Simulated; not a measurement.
# Al16N15S at 4 levels of theory: results, times and hardware

The system is a supercell of composition Al16N15S with a charge of +1 per cell. A run at the HSE06 level (32 atoms, 1×1×1 shifted k mesh) needed 22 s, on one NVIDIA H100 GPU and 2 threads of an AMD EPYC 7R13 (Zen 3), building on an earlier run. Every run below took under a minute.

Cell: 32 atoms, edges of 6.260, 6.260 and 10.036 Å, angles of 90°, 90° and 120°, 10.65 Å³ per atom. Single points with forces, computed with an electronic-structure code. Settings: a 1×1×1 shifted k mesh; no spin polarisation. Hardware for each run: one NVIDIA H100 GPU and 2 threads of an AMD EPYC 7R13 (Zen 3).

| Method | Basis | Gap (eV) | Largest force (eV/Å) | Wall time | Notes |
| --- | --- | --- | --- | --- | --- |
| LDA | PAW, 420 eV | 4.84 | 0.090 | 16 s |  |
| PBE | PAW, 550 eV | 4.91 | 0.027 | 32 s |  |
| r²SCAN | PAW, 500 eV | 5.54 | 0.127 | 28 s |  |
| HSE06 | PAW, 420 eV | 6.30 | 0.121 | 22 s | started from an earlier run; also populations and analysis of states |

No ratio to PBE is drawn for r²SCAN or HSE06, since the runs differ in settings. From LDA to HSE06 the gap goes from 4.84 to 6.30 eV.

Times are wall-clock times, each measured once on a host shared with other jobs, which makes it rough. Other jobs may have used the GPU too. The times of the program are those of a development build of December 2026. Gaps lie between the cell's highest filled and lowest empty level on the k mesh. The 1×1×1 mesh is coarse, and a denser one would cost more. Results belong to these settings; their convergence is not shown here.
